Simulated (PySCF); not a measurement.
# Timings for NH7S2: CAM-B3LYP and PBE0

NH7S2 (SMILES N.S.S) has 10 atoms, and is taken here as neutral and with spin multiplicity 1. An NMR calculation at the PBE0/pcSseg-2 level (220 basis functions) needed 19 s in PySCF, on 1 thread of an Arm Neoverse V2. Every run below took under a minute.

Neighbour distances: S–H 1.35 to 1.38 Å, N–H 1.02 Å. No bond of normal length joins NH3, H2S and H2S, which come within 1.98 Å. TDDFT calculation with polarisability, run with PySCF 2.14.0 (with in-house routines). Settings: def2-SVPD (130 functions); density fitting. CAM-B3LYP (6 singlets and 2 triplets) took 9.3 s on 1 thread of an Arm Neoverse V2. Result: lowest singlet excitation 5.98 eV, HOMO–LUMO gap 9.17 eV.

The geometry is the same as above. NMR calculation with field gradients, run with PySCF 2.14.0 (with in-house routines). Settings: pcSseg-2 (220 functions); density fitting. PBE0 took 19 s on 1 thread of an Arm Neoverse V2. Result: mean H shielding 28.84 ppm, HOMO–LUMO gap 7.22 eV.

Each time is the wall time of a single run on a shared host, where other jobs can slow it. The results hold for the settings shown, and need not be converged.
